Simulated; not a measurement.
# How long does CCSD(T) take for Si2NH5ClF?

Si2NH5ClF (SMILES N[Si](F)([SiH3])Cl) has 10 atoms, and is taken here as neutral and with spin multiplicity 1. A run at the CCSD(T)/def2-TZVPP level (258 basis functions) needed 2.7 min, on 4 threads of an Arm Neoverse V2. Every run below took under five minutes.

Neighbour distances include: Si–Cl 2.06 Å, Si–Si 2.33 Å, Si–F 1.59 Å, Si–N 1.69 Å. Single points, run with an electronic-structure code. Each one ran with 4 threads of an Arm Neoverse V2.

| Method | Basis | Energy (hartree) | Correlation energy (hartree) | HOMO–LUMO gap (eV) | Dipole (D) | Wall time | Notes |
| --- | --- | --- | --- | --- | --- | --- | --- |
| BLYP-D4 | def2-TZVPP (258 functions) | −1197.02398 | – | 5.64 | – | 2.1 s |  |
| revPBE-D4 | def2-TZVPP (258 functions) | −1196.80710 | – | 5.63 | – | 2.1 s |  |
| B97M-V | def2-TZVPP (258 functions) | −1196.73597 | – | 6.12 | – | 11 s |  |
| r²SCAN-D4 | def2-TZVPP (258 functions) | −1196.89607 | – | 6.19 | 2.35 | 5.5 s | also forces |
| HSE06-D4 | def2-TZVPP (258 functions) | −1196.47055 | – | 7.09 | – | 3.8 s |  |
| LC-ωPBE | def2-TZVPP (258 functions) | −1196.65433 | – | 12.81 | – | 2.8 s |  |
| PBE0-D4 | def2-TZVPP (258 functions) | −1196.49899 | – | 7.87 | – | 3.6 s |  |
| B2PLYP | def2-TZVPP (258 functions) | −1196.57964 | – | – | – | 6.0 s | 17 frozen orbitals |
| MP2 | def2-QZVPP (474 functions) | −1195.44276 | −0.97257 | – | – | 21 s | 17 frozen orbitals |
| RPA@PBE | def2-TZVPP (258 functions) | −1195.83821 | −1.47560 | – | – | 5.5 s | 17 frozen orbitals |
| CCSD(T) | def2-TZVPP (258 functions) | −1195.41035 | −0.97893 | – | – | 2.7 min | 17 frozen orbitals |

At the same numerical settings on the same kind of machine, B2PLYP/def2-TZVPP took about 2.9 times as long as BLYP-D4/def2-TZVPP, RPA@PBE/def2-TZVPP about 2.6 times and CCSD(T)/def2-TZVPP about 78 times. No ratio to BLYP-D4/def2-TZVPP is drawn for r²SCAN-D4/def2-TZVPP or MP2/def2-QZVPP, since the runs differ in settings.

The CCSD(T)/def2-TZVPP run was launched with `dft run in.yaml --threads 4 --pin off --events-out ev --progress --plain --max-ram 10444MiB`.

Each time is the wall time of a single run on a host shared with other jobs, which makes it rough. The program was a development build of December 2026, and later builds may differ in speed. Unless noted, its times include a search for a lower state from other starts. The results hold for the settings shown, and need not be converged.
